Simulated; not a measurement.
Ag2InGaS4 at 4 levels of theory: results, times and hardware

The system is a crystal of composition Ag2InGaS4. A run at the HSE06 level (8 atoms, 4×4×4 k mesh) finished in 6.3 min, on 4 threads of an Arm Neoverse N1. Every run below took under ten minutes.

Cell: 8 atoms, space group I-4, edges of 6.825 Å, angles of 129.5°, 129.5° and 74.1°, 23.04 Å³ per atom. Single points with forces, stress and bands on a path, run with an electronic-structure code. Settings: no spin polarisation. Each run used 4 threads of an Arm Neoverse N1.

Method  Basis        k mesh  Gap (eV)  Pressure (GPa)  Largest force (eV/Å)  Wall time
PBE     PAW, 420 eV  6×6×6   0.73      1.8             0.213                 32 s
r²SCAN  PAW, 500 eV  6×6×6   1.17      0.0             0.003                 38 s
HSE06   PAW, 420 eV  4×4×4   1.83      0.5             0.119                 6.3 min
PBE0    PAW, 420 eV  4×4×4   2.48      0.3             0.135                 6.0 min

No ratio to PBE is drawn for r²SCAN, HSE06 or PBE0, since the runs differ in settings.

Starting cell: 8 atoms, space group I-4, edges of 6.905 Å, angles of 129.9°, 129.9° and 73.6°, 23.66 Å³ per atom. Relaxation of cell and atoms, run with an electronic-structure code. Settings: plane waves to 500 eV with PAW; a 6×6×6 k mesh; no spin polarisation. r²SCAN took 2.3 min on 4 threads of an Arm Neoverse N1. Result: relaxed volume 23.04 Å³/atom, gap 1.17 eV.

The HSE06 run was launched with:
    dft run input.yaml --threads 4 --pin off --max-ram 5529MiB --backend cpu --events-out ev --progress --plain --runs-dir out

Times are wall-clock times, each measured once on a host shared with other jobs, which makes it rough. The program was a development build of December 2026, and later builds may differ in speed. Gaps are read on the k mesh, which can miss the band edges. The results hold for the settings shown, and need not be converged.
